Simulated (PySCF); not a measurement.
# The cost of calculations on C3H7NOSi

C3H7NOSi (SMILES CO[SiH2]CC#N) has 13 atoms, and is taken here as neutral and with spin multiplicity 1. An NMR calculation at the B3LYP/pcSseg-1 level (144 basis functions) needed 17 s in PySCF, on 1 thread of an Arm Neoverse N1. Every run below took under a minute.

Neighbour distances include: Si–O 1.66 Å, Si–C 1.89 Å, C–O 1.40 Å, C–N 1.16 Å. NMR calculations, computed with PySCF 2.14.0 (with in-house routines). Settings: pcSseg-1 (144 functions); density fitting. Hardware for each run: 1 thread of an Arm Neoverse N1.
- LDA: 21 s; mean C shielding 121.8 ppm, mean H shielding 27.14 ppm, HOMO–LUMO gap 6.07 eV
- PBE: 26 s; mean C shielding 122.9 ppm, mean H shielding 27.62 ppm, HOMO–LUMO gap 6.29 eV
- B3LYP: 17 s; mean C shielding 121.5 ppm, mean H shielding 27.95 ppm, HOMO–LUMO gap 8.31 eV
- BHandHLYP: 17 s; mean C shielding 125.7 ppm, mean H shielding 28.13 ppm, HOMO–LUMO gap 11.18 eV
- PBE0: 17 s; mean C shielding 126.4 ppm, mean H shielding 27.81 ppm, HOMO–LUMO gap 8.76 eV

On like hardware and at like settings, PBE0 took about 0.64 times as long as PBE. A ratio under one can come from fewer iterations or a quieter host.

Times are wall-clock times, each measured once on a shared host, where other jobs can slow it. The results hold for the settings shown, and need not be converged.
